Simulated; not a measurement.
# The cost of calculations on Rb3H2

Rb3H2 has 5 atoms, and is taken here with a charge of +1 and with spin multiplicity 1. A run at the CCSD(T)/def2-TZVPP level (148 basis functions) took 17 s, on 4 threads of an Arm Neoverse V2, building on an earlier run. Every run below took under a minute.

Neighbour distances: Rb–Rb 4.16 to 5.22 Å, Rb–H 2.54 to 3.00 Å. Single points, computed with an electronic-structure code. Settings: no search from other starts; core potential; started from an earlier run. Each run used 4 threads of an Arm Neoverse V2.

| Method | Basis | Energy (hartree) | Correlation energy (hartree) | HOMO–LUMO gap (eV) | Wall time | Notes |
| --- | --- | --- | --- | --- | --- | --- |
| BLYP-D4 | def2-TZVP (111 functions) | −73.23235 | – | 1.62 | 1.6 s |  |
| PBE-D4 | def2-TZVP (111 functions) | −73.31748 | – | 1.74 | 1.4 s | also forces |
| r²SCAN-D4 | def2-TZVP (111 functions) | −73.36989 | – | 2.52 | 2.4 s |  |
| PBE0-D4 | def2-TZVP (111 functions) | −73.32087 | – | 3.21 | 1.2 s |  |
| r²SCAN0-D4 | def2-TZVP (111 functions) | −73.32705 | – | 3.73 | 2.9 s |  |
| CCSD(T) | def2-TZVPP (148 functions) | −72.80870 | −0.37773 | – | 17 s | no frozen orbitals |

No ratio to PBE-D4/def2-TZVP is drawn for the higher levels, since the runs differ in settings.

The CCSD(T)/def2-TZVPP run was launched with `dft run in.yaml --threads 4 --pin off --events-out ev --progress --plain --max-ram 3916MiB`.

Times are wall-clock times, each measured once on a shared host, where other jobs can slow it. The program was a development build of December 2026, and later builds may differ in speed. The results hold for the settings shown, and need not be converged.
